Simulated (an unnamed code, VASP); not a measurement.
# The cost of calculations on Br

The system is a crystal of composition Br. A run at the G₀W₀@PBE level (4 atoms, 4×4×2 k mesh) finished in 39 s in the unnamed code, on one NVIDIA H100 GPU and 2 threads of an AMD EPYC 7R13 (Zen 3).

Cell: 4 atoms, space group Cmce, edges of 4.087, 4.087 and 8.702 Å, angles of 90°, 90° and 69.3°, 33.99 Å³ per atom. Single points, computed with the unnamed code. Settings: no spin polarisation.

| Method | Basis | k mesh | Gap (eV) | Pressure (GPa) | Largest force (eV/Å) | Wall time | Hardware | Notes |
| --- | --- | --- | --- | --- | --- | --- | --- | --- |
| PBE | PAW, 420 eV | 4×4×2 | 1.87 | 1.8 | 0.864 | 1.0 s | 2 threads, Intel Xeon 6975P-C (Granite Rapids) | also forces, stress and fields on a grid |
| r²SCAN | PAW, 500 eV | 4×4×2 | 2.17 | 0.7 | 0.588 | 13 s | 2 threads, Arm Neoverse V2 | also forces, stress, bands on a path and fields on a grid |
| HF | PAW, 420 eV | 4×4×2 | 10.30 | 2.5 | 0.573 | 3.3 min | 2 threads, Intel Xeon Platinum 8488C (Sapphire Rapids) | also forces, stress and bands on a path |
| B3LYP | PAW, 420 eV | 4×4×2 | 3.40 | 2.5 | 0.617 | 3.4 min | 2 threads, Arm Neoverse V1 | also forces, stress and bands on a path |
| HSE06 | PAW, 420 eV | 4×4×2 | 3.10 | 0.8 | 0.179 | 3.5 min | 2 threads, Arm Neoverse V1 | also forces, stress and bands on a path |
| PBE0 | PAW, 420 eV | 4×4×2 | 3.84 | 0.8 | 0.153 | 17 s | 2 threads, Intel Xeon 6975P-C (Granite Rapids) | also forces, stress and fields on a grid |
| PBE0 | PAW, 420 eV | 6×6×2 | 3.84 | 0.8 | 0.156 | 36 s | 1 × NVIDIA H100 + 2 threads, AMD EPYC 7R13 (Zen 3) | also forces, stress and bands on a path |
| G₀W₀@PBE | PAW, 420 eV | 4×4×2 | 3.63 | – | – | 39 s | 1 × NVIDIA H100 + 2 threads, AMD EPYC 7R13 (Zen 3) | 1007 empty bands; screening to 220 eV; contour deformation |

With matching settings and hardware, PBE0 (CPU) took about 16 times as long as PBE. No ratio to PBE is drawn for the other higher levels, since the runs differ in hardware and settings. The gap is 1.53 eV wider with B3LYP than with PBE. The 3.63 eV of G₀W₀@PBE is a quasiparticle gap; its starting point has 1.87 eV.

The cell is the same as above. Single points, computed with VASP 6.6.1. Settings: a 4×4×2 k mesh; no spin polarisation.

| Method | Basis | Gap (eV) | Pressure (GPa) | Largest force (eV/Å) | Hardware | Notes |
| --- | --- | --- | --- | --- | --- | --- |
| revPBE | PAW (Br), 520 eV | 1.93 | 3.1 | 0.853 | 1 MPI rank, Intel Xeon Platinum 8259CL (Cascade Lake) | also forces, stress and fields on a grid |
| r²SCAN | PAW (Br), 520 eV | 2.16 | 0.7 | 0.578 | 1 MPI rank, Intel Xeon Platinum 8259CL (Cascade Lake) | also forces and stress |
| HF | PAW (Br), 520 eV | 10.34 | 2.0 | 0.671 | 1 MPI rank, Intel Xeon Platinum 8375C (Ice Lake) | also forces and stress |
| PBE0 | PAW (Br), 520 eV | 3.86 | 0.7 | 0.141 | 1 MPI rank, Intel Xeon Platinum 8259CL (Cascade Lake) | also forces, stress and fields on a grid |
| G₀W₀@PBE | PAW (Br_GW), 500 eV | 3.70 | – | – | 4 MPI ranks, Intel Xeon Platinum 8559C (Emerald Rapids) | 419 bands; screening to 120 eV; PRECFOCK = Fast |
| evGW₀@PBE | PAW (Br_GW), 500 eV | 4.16 | – | – | 4 MPI ranks, Intel Xeon Platinum 8488C (Sapphire Rapids) | 419 bands; screening to 120 eV; 4 iterations; PRECFOCK = Fast |

The gap is 1.93 eV wider with PBE0 than with revPBE. The 3.70 eV of G₀W₀@PBE is a quasiparticle gap; its starting point has 1.87 eV.

The starting cell is the same as above. Relaxations of cell and atoms, run with the unnamed code. Settings: no spin polarisation.

| Method | Basis | k mesh | Relaxed volume (Å³/atom) | Gap (eV) | Wall time | Hardware |
| --- | --- | --- | --- | --- | --- | --- |
| PBE | PAW, 420 eV | 7×7×3 | 40.19 | 1.37 | 15 s | 2 threads, Intel Xeon 6975P-C (Granite Rapids) |
| r²SCAN | PAW, 500 eV | 8×8×4 | 33.14 | 1.68 | 2.4 min | 1 thread, Arm Neoverse V2 |

No cost ratio is given, since the runs differ in hardware and settings.

The r²SCAN (unnamed code, relaxation) run was launched with `dft run input.yaml --threads 1 --pin off --max-ram 2560MiB --backend cpu --events-out ev --progress --plain --runs-dir out`.

Each time is the wall time of a single run on a shared host, where other jobs can slow it. Other jobs may have used the GPU too. The times of the unnamed code are those of a development build of December 2026. Gaps are read on the k mesh, which can miss the band edges. The results hold for the settings shown, and need not be converged.
